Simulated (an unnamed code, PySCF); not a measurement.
# Timings for GaH3Br: LDA, CCSD(T) and more

GaH3Br has 5 atoms, and is taken here with a charge of −1 and with spin multiplicity 1. A run at the CCSD(T)/def2-TZVPPD level (162 basis functions) finished in 10 s in the unnamed code, on 4 threads of an Arm Neoverse V1, building on an earlier run.

Neighbour distances: Ga–Br 2.48 Å, Ga–H 1.59 Å. Single points, computed with the unnamed code. Settings: no search from other starts; started from an earlier run. Each run used 4 threads of an Arm Neoverse V1.

| Method | Basis | Energy (hartree) | Correlation energy (hartree) | HOMO–LUMO gap (eV) | Wall time | Notes |
| --- | --- | --- | --- | --- | --- | --- |
| LDA | def2-TZVPD (138 functions) | −4494.29245 | – | 4.69 | 0.65 s |  |
| revPBE-D4 | def2-TZVPD (138 functions) | −4500.55889 | – | 4.52 | 1.1 s |  |
| r²SCAN-D4 | def2-TZVPD (138 functions) | −4500.89018 | – | 5.46 | 2.0 s |  |
| HF | def2-TZVPD (138 functions) | −4497.49943 | – | 9.93 | 0.85 s |  |
| CAM-B3LYP-D4 | def2-TZVPD (138 functions) | −4501.16527 | – | 7.83 | 1.7 s |  |
| PBE0-D4 | def2-TZVPD (138 functions) | −4500.36282 | – | 6.20 | 1.5 s |  |
| ωB97M-V | def2-TZVPD (138 functions) | −4500.65463 | – | 8.68 | 4.6 s |  |
| MP2 | def2-TZVPD (138 functions) | −4498.03333 | −0.53383 | – | 1.1 s | 18 frozen orbitals |
| RPA@PBE | def2-TZVPD (138 functions) | −4498.29126 | −0.83936 | – | 1.9 s | 18 frozen orbitals |
| CCSD(T) | def2-TZVPPD (162 functions) | −4498.07914 | −0.57927 | – | 10 s | 18 frozen orbitals |

No ratio to LDA/def2-TZVPD is drawn for the higher levels, because of different settings or a start from an earlier run.

Another geometry was used too. Neighbour distances: Ga–Br 2.29 Å, Ga–H 1.59 Å. Single points, computed with PySCF 2.14.0. Hardware for each run: 1 thread of an Intel Xeon at 2.5 GHz (Skylake/Cascade Lake).

| Method | Basis | Energy (hartree) | Correlation energy (hartree) | HOMO–LUMO gap (eV) | Notes |
| --- | --- | --- | --- | --- | --- |
| SVWN5 | def2-SVP (79 functions) | −4493.73803 | – | 5.76 | also forces |
| HF | def2-SVP (79 functions) | −4496.92063 | – | 13.67 | also forces |
| PBE0 | def2-SVP (79 functions) | −4499.78613 | – | 7.98 | also forces |
| MP2 | cc-pVDZ (69 functions) | −4497.66049 | −0.24113 | – | 18 frozen orbitals; also forces |
| CCSD | cc-pVDZ (69 functions) | −4497.69104 | −0.27167 | – | 18 frozen orbitals |

No ratio to SVWN5/def2-SVP is drawn for PBE0/def2-SVP, MP2/cc-pVDZ or CCSD/cc-pVDZ, because of different settings or possibly different loads on the hosts. MP2/cc-pVDZ gives 89 % of the correlation energy of CCSD/cc-pVDZ.

The CCSD(T)/def2-TZVPPD run was launched with `dft run in.yaml --threads 4 --pin off --events-out ev --progress --plain --max-ram 3916MiB`.

Each time is the wall time of a single run on a host shared with other jobs, which makes it rough. The times of the unnamed code are those of a development build of December 2026. The results hold for the settings shown, and need not be converged.
